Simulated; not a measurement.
Timings for AlSi2H2F2: r²SCAN, CCSD(T) and more

AlSi2H2F2 (SMILES [F][Al]([F])[Si]=[SiH2]) has 7 atoms, and is taken here as neutral and with spin multiplicity 2. A run at the CCSD(T)/def2-SVP level (92 basis functions) finished in 19 s, on 2 threads of an Intel Xeon Platinum 8259CL (Cascade Lake).

Neighbour distances: Si–Si 2.24 Å, Al–Si 2.43 Å, Al–F 1.66 to 1.67 Å, Si–H 1.50 Å. Single points, computed with an electronic-structure code. Settings: unrestricted. Hardware for each run: 2 threads of an Intel Xeon Platinum 8259CL (Cascade Lake).

Method   Basis                       Energy (hartree)  Correlation energy (hartree)  Dipole (D)  Wall time  Notes
PBE0     def2-TZVPD (227 functions)  −1021.96227       –                             3.32        18 s       also forces
MP2      def2-TZVPP (216 functions)  −1020.81028       −0.77866                      –           26 s       17 frozen orbitals
CCSD(T)  def2-SVP (92 functions)     −1020.13675       −0.65458                      –           19 s       17 frozen orbitals

No ratio to PBE0/def2-TZVPD is drawn for MP2/def2-TZVPP or CCSD(T)/def2-SVP, since the runs differ in settings. ⟨S²⟩ of the unrestricted determinant reaches 0.93, against 0.75 for a pure spin state.

Another geometry was used too. Neighbour distances: Si–Si 2.25 Å, Al–Si 2.40 Å, Al–F 1.68 Å, Si–H 1.48 to 1.49 Å. Single point, computed with an electronic-structure code. Settings: def2-SVP (92 functions); unrestricted; no search from other starts. r²SCAN-D4 took 4.2 s on 2 threads of an Intel Xeon Platinum 8259CL (Cascade Lake). Result: energy −1021.78714 hartree.

The CCSD(T)/def2-SVP run was launched with:
    dft run input.yaml --threads 2 --pin off --max-ram 4350MiB --events-out events.jsonl --progress --plain --runs-dir runs

Each time is the wall time of a single run on a shared host, where other jobs can slow it. The times of the program are those of a development build of December 2026. Unless noted, its times include a search for a lower state from other starts. Results belong to these settings; their convergence is not shown here.
